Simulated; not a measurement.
# How long does RPA@PBE take for CuH4O2Br2?

CuH4O2Br2 has 9 atoms, and is taken here as neutral and with spin multiplicity 2. A run at the RPA@PBE/def2-TZVP level (227 basis functions) finished in 16 s, on 4 threads of an Arm Neoverse V1, building on an earlier run.

Neighbour distances: Cu–Br 2.25 to 2.35 Å, Cu–O 2.03 to 2.41 Å, O–H 0.97 to 0.98 Å. Single points, run with an electronic-structure code. Settings: unrestricted; no search from other starts. Each one ran with 4 threads of an Arm Neoverse V1.

| Method | Basis | Energy (hartree) | Correlation energy (hartree) | Dipole (D) | Wall time | Notes |
| --- | --- | --- | --- | --- | --- | --- |
| PBE-D4 | def2-TZVP (227 functions) | −6940.70252 | – | – | 7.5 s | started from an earlier run |
| r²SCAN-D4 | def2-TZVP (227 functions) | −6941.76653 | – | 4.12 | 18 s | started from an earlier run; also forces |
| HF | 6-31G (107 functions) | −6934.91542 | – | – | 4.0 s |  |
| LC-ωPBE | def2-TZVP (227 functions) | −6940.86110 | – | – | 24 s | started from an earlier run |
| PBE0-D4 | def2-TZVP (227 functions) | −6940.87371 | – | – | 15 s | started from an earlier run |
| r²SCAN0-D4 | def2-TZVP (227 functions) | −6941.68479 | – | – | 34 s | started from an earlier run |
| MP2 | def2-TZVP (227 functions) | −6937.44279 | −1.40032 | – | 18 s | 29 frozen orbitals; started from an earlier run |
| RPA@PBE | def2-TZVP (227 functions) | −6938.01539 | −2.14203 | – | 16 s | 29 frozen orbitals; started from an earlier run |

No ratio to PBE-D4/def2-TZVP is drawn for the higher levels, because of different settings or a start from an earlier run.

The RPA@PBE/def2-TZVP run was launched with `dft run in.yaml --threads 4 --pin off --events-out ev --progress --plain --max-ram 4787MiB`.

Each time is the wall time of a single run on a host shared with other jobs, which makes it rough. The times of the program are those of a development build of December 2026. Results belong to these settings; their convergence is not shown here.
